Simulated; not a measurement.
# Timings for CH5GeLi: r²SCAN, CCSD(T) and more

CH5GeLi (SMILES [Li][GeH2][CH3]) has 8 atoms, and is taken here as neutral and with spin multiplicity 1. A run at the CCSD(T)/def2-TZVP level (123 basis functions) needed 23 s, on 1 thread of an Arm Neoverse V1. Every run below took under a minute.

Neighbour distances: Ge–C 1.99 Å, Li–Ge 2.47 Å, Ge–H 1.57 Å, C–H 1.10 Å. Single points, computed with an electronic-structure code. Hardware for each run: 1 thread of an Arm Neoverse V1.
- PBE0 (def2-TZVPD, 153 functions; also forces): 6.3 s; energy −2125.30799 hartree, HOMO–LUMO gap 3.87 eV, dipole 7.01 D
- CCSD(T) (def2-TZVP, 123 functions; 10 frozen orbitals): 23 s; energy −2124.12100 hartree, correlation energy −0.52411 hartree

No cost ratio is given, since the runs differ in settings.

Another geometry was used too. Neighbour distances: Ge–C 2.00 Å, Li–Ge 2.39 Å, Ge–H 1.55 Å, C–H 1.09 Å. Single point, run with an electronic-structure code. Settings: def2-SVP (80 functions); no search from other starts. r²SCAN-D4 took 2.5 s on 1 thread of an Arm Neoverse V1. Result: energy −2125.28845 hartree.

The CCSD(T)/def2-TZVP run was launched with `dft run input.yaml --threads 1 --pin off --max-ram 2610MiB --events-out events.jsonl --progress --plain --runs-dir runs`.

Times are wall-clock times, each measured once on a shared host, where other jobs can slow it. The times of the program are those of a development build of December 2026. Unless noted, its times include a search for a lower state from other starts. Results belong to these settings; their convergence is not shown here.
